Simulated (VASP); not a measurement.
# RbNa2 at 2 levels of theory: results, times and hardware

The system is a crystal of composition RbNa2. A run at the r²SCAN level (3 atoms, 14×14×14 shifted k mesh) needed 87 min in VASP, with 1 MPI rank on an Intel Xeon.

Cell: 3 atoms, space group I4/mmm, edges of 8.042 Å, angles of 144.7°, 144.7° and 50.8°, 57.65 Å³ per atom. Single points with forces and stress, run with VASP 6.6.1. Settings: no spin polarisation.

| Method | Basis | k mesh | Gap (eV) | Pressure (GPa) | Wall time | Hardware | Notes |
| --- | --- | --- | --- | --- | --- | --- | --- |
| PBE | PAW (Na_pv, Rb_sv), 500 eV | 14×14×14 | none | 0.0 | 11 min | 1 MPI rank, Intel Xeon (Emerald Rapids) |  |
| r²SCAN | PAW (Na_pv, Rb_sv), 550 eV | 14×14×14 shifted | none | 0.1 | 87 min | 1 MPI rank, Intel Xeon | also fields on a grid |

No cost ratio is given, since the runs differ in hardware and settings. The time of r²SCAN includes a first step with PBE, which took 17 min.

Each step of the r²SCAN run was launched with `mpirun -np 1 vasp_std > vasp.out`.

Times are wall-clock times, each measured once on a host shared with other jobs, which makes it rough. The results hold for the settings shown, and need not be converged.
